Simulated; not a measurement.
# The cost of calculations on C3H4AuFN2

C3H4AuFN2 has 11 atoms, and is taken here as neutral and with spin multiplicity 1. A run at the CCSD(T)/def2-SVP level (136 basis functions) finished in 60 s, on 4 threads of an Intel Xeon at 2.5 GHz, building on an earlier run. Every run below took under five minutes.

Neighbour distances include: Au–F 1.93 Å, Au–N 2.00 Å, N–N 1.35 Å, C–N 1.35 to 1.36 Å. Single points, run with an electronic-structure code. Settings: no search from other starts; core potential; started from an earlier run. Each one ran with 4 threads of an Intel Xeon at 2.5 GHz.

| Method | Basis | Energy (hartree) | Correlation energy (hartree) | HOMO–LUMO gap (eV) | Wall time | Notes |
| --- | --- | --- | --- | --- | --- | --- |
| PBE-D4 | def2-TZVP (250 functions) | −461.64940 | – | 3.55 | 4.6 s |  |
| r²SCAN-D4 | def2-TZVP (250 functions) | −461.85323 | – | 3.92 | 8.0 s |  |
| BHLYP-D4 | def2-TZVP (250 functions) | −461.64093 | – | 7.98 | 7.5 s |  |
| CAM-B3LYP-D4 | def2-TZVP (250 functions) | −461.78243 | – | 8.32 | 9.0 s |  |
| r²SCAN0-D4 | def2-TZVP (250 functions) | −461.73830 | – | 6.15 | 10 s |  |
| MP2 | def2-TZVP (250 functions) | −460.75526 | −1.58337 | – | 11 s | 6 frozen orbitals |
| RPA@PBE | def2-TZVP (250 functions) | −461.37425 | −2.29346 | – | 16 s | 6 frozen orbitals |
| CCSD(T) | def2-SVP (136 functions) | −460.11657 | −1.33073 | – | 60 s | 6 frozen orbitals |

No ratio to PBE-D4/def2-TZVP is drawn for the higher levels, because of different settings or a start from an earlier run.

The CCSD(T)/def2-SVP run was launched with `dft run in.yaml --threads 4 --pin off --events-out ev --progress --plain --max-ram 4787MiB`.

Each time is the wall time of a single run on a host shared with other jobs, which makes it rough. The program was a development build of December 2026, and later builds may differ in speed. The results hold for the settings shown, and need not be converged.
